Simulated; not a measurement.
# C7H7F2: results and run times by method

C7H7F2 (SMILES CC1=CC=C(F)C[C+]1F) has 16 atoms, and is taken here with a charge of +1 and with spin multiplicity 3, which need not be its ground state. A run at the PBE0/def2-SVPD level (242 basis functions) took 12 s, on 4 threads of an Arm Neoverse V1. Every run below took under a minute.

Neighbour distances: C–F 1.30 Å, C–C 1.37 to 1.50 Å, C–H 1.09 to 1.11 Å. Single point, computed with an electronic-structure code. Settings: def2-SVPD (242 functions); unrestricted. PBE0 took 12 s on 4 threads of an Arm Neoverse V1. Result: energy −469.43794 hartree.

Another geometry was used too. Neighbour distances: C–F 1.31 Å, C–C 1.37 to 1.49 Å, C–H 1.08 to 1.11 Å. Single point, computed with an electronic-structure code. Settings: def2-SVP (161 functions); unrestricted; no search from other starts. r²SCAN-D4 took 4.5 s on 4 threads of an Arm Neoverse V1. Result: energy −469.68418 hartree.

The PBE0/def2-SVPD run was launched with `dft run input.yaml --threads 4 --pin off --max-ram 7830MiB --events-out events.jsonl --progress --plain --runs-dir runs`.

Times are wall-clock times, each measured once on a shared host, where other jobs can slow it. The program was a development build of December 2026, and later builds may differ in speed. Unless noted, its times include a search for a lower state from other starts. The results hold for the settings shown, and need not be converged.
